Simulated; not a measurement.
# CNiO2: results and run times by method

CNiO2 has 4 atoms, and is taken here with a charge of −1 and with spin multiplicity 2. A run at the B2PLYP/def2-TZVPPD level took 75 s, on 4 threads of an Intel Xeon at 2.5 GHz (Skylake/Cascade Lake). Every run below took under five minutes.

Neighbour distances: Ni–O 1.81 Å, Ni–C 1.84 Å, C–O 1.18 to 1.26 Å. Single points, run with an electronic-structure code. Settings: def2-TZVPPD; unrestricted. Hardware for each run: 4 threads of an Intel Xeon at 2.5 GHz (Skylake/Cascade Lake).
- PBE-D4: 26 s; energy −1696.60343 hartree
- r²SCAN-D4: 27 s; energy −1696.91021 hartree
- B3LYP-D4: 21 s; energy −1697.05136 hartree
- PBE0-D4: 26 s; energy −1696.55514 hartree
- ωB97M-V: 79 s; energy −1696.85547 hartree
- B2PLYP (8 frozen orbitals): 75 s; energy −1696.70253 hartree

No ratio to PBE-D4 is drawn for the higher levels, because of searches for a lower state. ⟨S²⟩ of the unrestricted determinant reaches 1.21, against 0.75 for a pure spin state.

The B2PLYP run was launched with `dft run input.yaml --threads 4 --pin off --max-ram 10240MiB --backend cpu --events-out ev --progress --plain --runs-dir out`.

Times are wall-clock times, each measured once on a shared host, where other jobs can slow it. The program was a development build of December 2026, and later builds may differ in speed. Unless noted, its times include a search for a lower state from other starts. The results hold for the settings shown, and need not be converged.
